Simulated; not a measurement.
# Timings for C10H11ClOTi: BLYP, CCSD(T) and more

C10H11ClOTi (SMILES [OH][Ti]12345678([Cl])([CH]9[CH]1[CH]2[CH]3[CH]94)[CH]1[CH]5[CH]6[CH]7[CH]18) has 24 atoms, and is taken here as neutral and with spin multiplicity 1. A run at the CCSD(T)/def2-TZVPP level (601 basis functions) needed 1.7 min, on one NVIDIA H100 GPU and 11 threads of an AMD EPYC 7R13 (Zen 3). Every run below took under five minutes.

Neighbour distances include: Ti–Cl 2.35 Å, Ti–O 1.86 Å, Ti–C 2.37 to 2.42 Å, C–C 1.40 to 1.42 Å. Single points, run with an electronic-structure code. Each run used one NVIDIA H100 GPU and 11 threads of an AMD EPYC 7R13 (Zen 3).

| Method | Basis | Energy (hartree) | Correlation energy (hartree) | HOMO–LUMO gap (eV) | Dipole (D) | Wall time | Notes |
| --- | --- | --- | --- | --- | --- | --- | --- |
| BLYP-D4 | def2-TZVPP (601 functions) | −1772.80737 | – | 2.70 | – | 2.3 s |  |
| revPBE-D4 | def2-TZVPP (601 functions) | −1772.68961 | – | 2.78 | – | 2.3 s |  |
| B97M-V | def2-TZVPP (601 functions) | −1772.60657 | – | 3.11 | – | 3.4 s |  |
| r²SCAN-D4 | def2-TZVPP (601 functions) | −1772.62401 | – | 3.03 | 3.64 | 3.2 s | also forces |
| HSE06-D4 | def2-TZVPP (601 functions) | −1772.00086 | – | 4.03 | – | 2.8 s |  |
| PBE0-D4 | def2-TZVPP (601 functions) | −1772.04438 | – | 4.80 | – | 2.7 s |  |
| ωB97X-V | def2-TZVPP (601 functions) | −1772.58827 | – | 9.09 | – | 3.5 s |  |
| PBE-QIDH | def2-TZVPP (601 functions) | −1771.77011 | – | – | – | 4.3 s | 21 frozen orbitals |
| MP2 | def2-QZVPP (1120 functions) | −1770.90763 | −2.73627 | – | – | 7.5 s | 21 frozen orbitals |
| RPA@PBE | def2-TZVPP (601 functions) | −1771.89591 | −3.94136 | – | – | 6.0 s | 21 frozen orbitals |
| CCSD(T) | def2-TZVPP (601 functions) | −1770.83478 | −2.70954 | – | – | 1.7 min | 21 frozen orbitals |

No ratio to BLYP-D4/def2-TZVPP is drawn for the higher levels, because of different settings or a GPU on a shared host.

The CCSD(T)/def2-TZVPP run was launched with `dft run in.yaml --threads 11 --pin off --events-out ev --progress --plain --max-ram 110592MiB --backend cuda --devices 0, --max-vram 75GiB`.

Each time is the wall time of a single run on a shared host, where other jobs can slow it. The program was a development build of December 2026, and later builds may differ in speed. Unless noted, its times include a search for a lower state from other starts. The results hold for the settings shown, and need not be converged.
